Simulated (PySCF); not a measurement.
# How long does PBE0 take for C6H12FN?

C6H12FN (SMILES FCC1CCCNC1) has 20 atoms, and is taken here as neutral and with spin multiplicity 1. An NMR calculation at the PBE0/pcSseg-1 level (196 basis functions) finished in 52 s in PySCF, on 1 thread of an Arm Neoverse N1. Every run below took under five minutes.

Neighbour distances include: C–F 1.38 Å, C–N 1.45 Å, C–C 1.53 to 1.54 Å, N–H 1.02 Å. NMR calculations with field gradients, computed with PySCF 2.14.0 (with in-house routines). Settings: pcSseg-1 (196 functions); density fitting. Each one ran with 1 thread of an Arm Neoverse N1.

| Method | Mean C shielding (ppm) | Mean H shielding (ppm) | HOMO–LUMO gap (eV) | Wall time |
| --- | --- | --- | --- | --- |
| PBE0 | 140.0 | 29.28 | 7.57 | 52 s |
| ωB97X-D | 140.5 | 29.44 | 11.29 | 65 s |

Times are wall-clock times, each measured once on a shared host, where other jobs can slow it. The results hold for the settings shown, and need not be converged.
